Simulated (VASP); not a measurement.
The cost of calculations on CuAs2Cl

The system is a crystal of composition CuAs2Cl. A run at the PBE0 level (8 atoms, 3×3×1 k mesh) took 15 min in VASP, with 1 MPI rank on an Intel Xeon Platinum 8481C (Sapphire Rapids).

Cell: 8 atoms, space group P4/nmm, edges of 3.820, 3.820 and 12.063 Å, angles of 90°, 22.00 Å³ per atom. Single point with forces and stress, computed with VASP 6.6.1. Settings: plane waves to 600 eV with PAW (As, Cl, Cu); an 8×8×4 k mesh; no spin polarisation. PBE took 5.8 min with 1 MPI rank on an Intel Xeon. Result: no gap, pressure 0.2 GPa, largest force 0.051 eV/Å.

Another cell: 8 atoms, space group P4/nmm, edges of 3.854, 3.854 and 9.781 Å, angles of 90°, 18.16 Å³ per atom. Single point with forces and stress, run with VASP 6.6.1. Settings: plane waves to 520 eV with PAW (As, Cl, Cu); a 3×3×1 k mesh; no spin polarisation. PBE0 took 15 min with 1 MPI rank on an Intel Xeon Platinum 8481C (Sapphire Rapids). Result: no gap, pressure 1.4 GPa, largest force 1.777 eV/Å.

The forces show that the atoms are well away from equilibrium. The time of PBE0 includes a first step with PBE, which took 59 s.

Each step of the PBE0 run was launched with:
    mpirun -np 1 vasp_std > vasp.out

Times are wall-clock times, each measured once on a shared host, where other jobs can slow it. The 3×3×1 mesh is coarse, and a denser one would cost more. Results belong to these settings; their convergence is not shown here.
